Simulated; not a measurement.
# Timings for HSO: PBE, CCSD(T) and more

HSO (SMILES [O-]S) has 3 atoms, and is taken here with a charge of −1 and with spin multiplicity 1. A run at the CCSD(T)/def2-TZVPPD level (108 basis functions) took 29 s, on 2 threads of an AMD EPYC. Every run below took under a minute.

Neighbour distances: S–O 1.63 Å, S–H 1.36 Å. The geometry need not be a minimum. Single points with forces, run with an electronic-structure code. Settings: def2-TZVPPD (108 functions). Each one ran with 2 threads of an AMD EPYC.
- PBE-D4: 1.6 s; energy −473.81474 hartree
- r²SCAN-D4: 2.3 s; energy −473.98989 hartree
- PBE0-D4: 1.7 s; energy −473.83428 hartree, HOMO–LUMO gap 3.35 eV
- ωB97M-V: 4.2 s; energy −474.00952 hartree
- CCSD(T) (6 frozen orbitals): 29 s; energy −473.45313 hartree, correlation energy −0.47615 hartree

On like hardware and at like settings, r²SCAN-D4 took about 1.4 times as long as PBE-D4, ωB97M-V about 2.6 times and CCSD(T) about 18 times. The highest filled level lies above zero in at least one run, where the extra charge is then held only by the finite basis.

The CCSD(T) run was launched with `dft run in.yaml --threads 2 --pin off --events-out ev --progress --plain --max-ram 3481MiB`.

Each time is the wall time of a single run on a shared host, where other jobs can slow it. The times of the program are those of a development build of December 2026. Unless noted, its times include a search for a lower state from other starts. Results belong to these settings; their convergence is not shown here.
